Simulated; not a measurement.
# How long does CCSD(T) take for CH6FGaN?

CH6FGaN (SMILES [CH3][Ga]([NH3+])[F]) has 10 atoms, and is taken here with a charge of +1 and with spin multiplicity 1. A run at the CCSD(T)/def2-SVP level (104 basis functions) finished in 6.3 s, on 2 threads of an Intel Xeon 6975P-C (Granite Rapids). Every run below took under ten seconds.

Neighbour distances include: Ga–F 1.73 Å, Ga–N 2.06 Å, Ga–C 1.93 Å, N–H 1.03 Å. Single points, computed with an electronic-structure code. Hardware for each run: 2 threads of an Intel Xeon 6975P-C (Granite Rapids).

| Method | Basis | Energy (hartree) | Correlation energy (hartree) | HOMO–LUMO gap (eV) | Wall time | Notes |
| --- | --- | --- | --- | --- | --- | --- |
| PBE0 | def2-TZVPD (222 functions) | −2120.61726 | – | 8.51 | 4.5 s | also forces |
| MP2 | def2-TZVPP (225 functions) | −2119.30538 | −0.86762 | – | 3.0 s | 12 frozen orbitals |
| CCSD(T) | def2-SVP (104 functions) | −2118.70886 | −0.75877 | – | 6.3 s | 12 frozen orbitals |

No ratio to PBE0/def2-TZVPD is drawn for MP2/def2-TZVPP or CCSD(T)/def2-SVP, since the runs differ in settings.

Another geometry was used too. Neighbour distances include: Ga–F 1.74 Å, Ga–N 2.16 Å, Ga–C 2.04 Å, N–H 1.02 to 1.03 Å. Single point, run with an electronic-structure code. Settings: def2-SVP (104 functions); no search from other starts. r²SCAN-D4 took 1.1 s on 2 threads of an Intel Xeon 6975P-C (Granite Rapids). Result: energy −2120.48192 hartree, HOMO–LUMO gap 6.32 eV.

The CCSD(T)/def2-SVP run was launched with `dft run input.yaml --threads 2 --pin off --max-ram 4350MiB --events-out events.jsonl --progress --plain --runs-dir runs`.

Times are wall-clock times, each measured once on a shared host, where other jobs can slow it. The program was a development build of December 2026, and later builds may differ in speed. Unless noted, its times include a search for a lower state from other starts. Results belong to these settings; their convergence is not shown here.
